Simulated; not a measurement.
Timings for NiSi95C96: PBEsol and HSE06

The system is a supercell of composition NiSi95C96 with a charge of +1 per cell. A run at the HSE06 level (192 atoms, 1×1×1 shifted k mesh) needed 3.4 min, on one NVIDIA GB200 GPU and 8 threads of an Arm Neoverse V2.

Cell: 192 atoms, edges of 12.312, 15.994 and 10.076 Å, angles of 90°, 10.33 Å³ per atom. Single point with forces, populations and analysis of states, run with an electronic-structure code. Settings: plane waves to 420 eV with PAW; a 1×1×1 shifted k mesh; spin-polarised; symmetry off. HSE06 took 3.4 min on one NVIDIA GB200 GPU and 8 threads of an Arm Neoverse V2. Result: largest force 0.250 eV/Å.

At one k point in this cell, the results of HSE06 may be off.

Starting cell: 192 atoms, edges of 12.312, 15.994 and 10.076 Å, angles of 90°, 10.33 Å³ per atom. Its atoms' positions may differ from those above. Relaxation of the atoms, run with an electronic-structure code. Further output: populations. Settings: plane waves to 420 eV with PAW; a 1×1×1 shifted k mesh; spin-polarised; symmetry off. PBEsol took 31 s on one NVIDIA GB200 GPU and 8 threads of an Arm Neoverse V2. Result: gap 0.19 eV, net moment 1.00 μB.

The HSE06 run was launched with:
    dft run in.yaml --threads 8 --pin off --max-ram 118750MiB --runs-dir r --events-out ev --progress --plain --backend cuda --devices 0, --max-vram 170GiB

Times are wall-clock times, each measured once on a host shared with other jobs, which makes it rough. Other jobs may have used the GPU too. The program was a development build of December 2026, and later builds may differ in speed. With spin, its times can include a search for a lower state. Gaps lie between the cell's highest filled and lowest empty level on the k mesh. Results belong to these settings; their convergence is not shown here.
